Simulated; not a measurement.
# Timings for C10H30Si4: PBE and PBE0

C10H30Si4 (SMILES C[Si](C)(C)[Si](C)(C)[Si](C)(C)[Si](C)(C)C) has 44 atoms, and is taken here as neutral and with spin multiplicity 3, which need not be its ground state. A run at the PBE0-D4/def2-TZVP level (638 basis functions) needed 27 s, on one NVIDIA H100 GPU and 2 threads of an AMD EPYC 7R13 (Zen 3). Every run below took under a minute.

Neighbour distances: Si–Si 2.36 Å, Si–C 1.90 to 1.91 Å, C–H 1.11 Å. Single points, computed with an electronic-structure code. Settings: def2-TZVP (638 functions); unrestricted; no search from other starts; density fitting. Each run used one NVIDIA H100 GPU and 2 threads of an AMD EPYC 7R13 (Zen 3).
- PBE-D4 (started from an earlier run): 22 s; energy −1556.11352 hartree
- PBE0-D4: 27 s; energy −1556.29551 hartree

No cost ratio is given, since the runs differ in settings. A busy host probably lengthened the runs of PBE-D4 and PBE0-D4.

The PBE0-D4 run was launched with `dft run in.yaml --threads 2 --pin off --events-out ev --progress --plain --max-ram 32768MiB --backend cuda --devices 0, --max-vram 18GiB`.

Each time is the wall time of a single run on a shared host, where other jobs can slow it. Other jobs may have used the GPU too. The program was a development build of December 2026, and later builds may differ in speed. Results belong to these settings; their convergence is not shown here.
